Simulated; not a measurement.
# CsNH2SO3: results and run times by method

The system is a periodic cell of composition CsNH2SO3. A run at the r²SCAN level (32 atoms, 3×3×3 k mesh) needed 76 s, on 1 thread of an Intel Xeon Platinum 8559C (Emerald Rapids). Every run below took under five minutes.

Cell: 32 atoms, space group P2_1/c, edges of 8.323, 7.654 and 8.723 Å, angles of 90°, 115.3° and 90°, 15.70 Å³ per atom. Single points with forces, stress, populations and field gradients, computed with an electronic-structure code. Settings: a 3×3×3 k mesh; no spin polarisation. Each one ran with 1 thread of an Intel Xeon Platinum 8559C (Emerald Rapids).
- PBE (plane waves to 420 eV with PAW): 38 s; gap 5.15 eV, pressure 0.8 GPa, largest force 0.327 eV/Å
- r²SCAN (plane waves to 500 eV with PAW; also fields on a grid): 76 s; gap 5.73 eV, pressure −2.2 GPa, largest force 0.594 eV/Å

No cost ratio is given, since the runs differ in settings.

The r²SCAN run was launched with `dft run input.yaml --threads 1 --pin off --max-ram 2560MiB --backend cpu --events-out ev --progress --plain --runs-dir out`.

Times are wall-clock times, each measured once on a host shared with other jobs, which makes it rough. The times of the program are those of a development build of December 2026. Gaps are read on the k mesh, which can miss the band edges. The results hold for the settings shown, and need not be converged.
